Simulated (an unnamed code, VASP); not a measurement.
# How long does r²SCAN take for CsUF6?

The system is a crystal of composition CsUF6. A run at the r²SCAN level (8 atoms, 3×3×3 k mesh) took 1.9 min in VASP, with 1 MPI rank on an AMD EPYC 9R45 (Zen 5).

Cell: 8 atoms, space group R-3, edges of 5.623 Å, angles of 95.4°, 21.92 Å³ per atom. Single point with forces, stress and populations, computed with the unnamed code. Settings: plane waves to 420 eV with PAW; a 4×4×4 k mesh; no spin polarisation; PBE+U (U = 4 eV on U). Result: no gap, pressure 0.0 GPa, largest force 0.011 eV/Å.

Another cell: 8 atoms, space group R-3, edges of 5.417 Å, angles of 95.5°, 19.58 Å³ per atom. Single point with forces, stress and fields on a grid, computed with VASP 6.6.1. Settings: plane waves to 520 eV with PAW (Cs_sv, F, U); a 3×3×3 k mesh; no spin polarisation. r²SCAN took 1.9 min with 1 MPI rank on an AMD EPYC 9R45 (Zen 5). Result: no gap, pressure 1.8 GPa, largest force 0.536 eV/Å.

The forces show that the atoms are well away from equilibrium. The time of r²SCAN includes a first step with PBE, which took 23 s.

Each step of the r²SCAN run was launched with `mpirun -np 1 vasp_std > vasp.out`.

Times are wall-clock times, each measured once on a host shared with other jobs, which makes it rough. Results belong to these settings; their convergence is not shown here.
